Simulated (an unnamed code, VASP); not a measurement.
# Timings for Si15C15As: PBE, r²SCANh and more

The system is a supercell of composition Si15C15As with a charge of −1 per cell. A run at the r²SCANh level (31 atoms, 1×1×1 shifted k mesh) needed 6.2 min in VASP, with 1 MPI rank on an Intel Xeon (Emerald Rapids).

Cell: 31 atoms, edges of 6.188, 6.188 and 10.129 Å, angles of 90°, 90° and 120°, 10.83 Å³ per atom. Single points with forces, run with the unnamed code. Settings: a 1×1×1 shifted k mesh; no spin polarisation. Each run used 8 threads of an AMD EPYC 9R45 (Zen 5).
- LDA (plane waves to 420 eV with PAW (an earlier set)): gap 0.71 eV, largest force 0.231 eV/Å
- PBE (plane waves to 550 eV with PAW (an earlier set)): gap 0.75 eV, largest force 0.019 eV/Å
- r²SCAN (plane waves to 500 eV with PAW (an earlier set)): gap 0.94 eV, largest force 0.233 eV/Å

No ratio to PBE is drawn for r²SCAN, since the runs differ in settings.

Cell: 31 atoms, edges of 6.188, 6.188 and 10.129 Å, angles of 90°, 90° and 120°, 10.83 Å³ per atom. Its atoms' positions may differ from those above. Single points with forces and stress, computed with VASP 6.6.1. Settings: a 1×1×1 shifted k mesh; no spin polarisation; symmetry off. Each one ran with 1 MPI rank on an Intel Xeon (Emerald Rapids).
- PBE (plane waves to 520 eV with PAW (As, C, Si)): 68 s; largest force 11.850 eV/Å
- r²SCANh (plane waves to 580 eV with PAW (As, C, Si); PRECFOCK = Fast): 6.2 min; largest force 11.632 eV/Å

No cost ratio is given, since the runs differ in settings. The forces show that the atoms are well away from equilibrium. The time of r²SCANh includes a first step with PBE, which took 75 s.

Each step of the r²SCANh run was launched with `mpirun -np 1 vasp_std > vasp.out`.

Times are wall-clock times, each measured once on a host shared with other jobs, which makes it rough. Gaps lie between the cell's highest filled and lowest empty level on the k mesh. The 1×1×1 mesh is coarse, and a denser one would cost more. The results hold for the settings shown, and need not be converged.
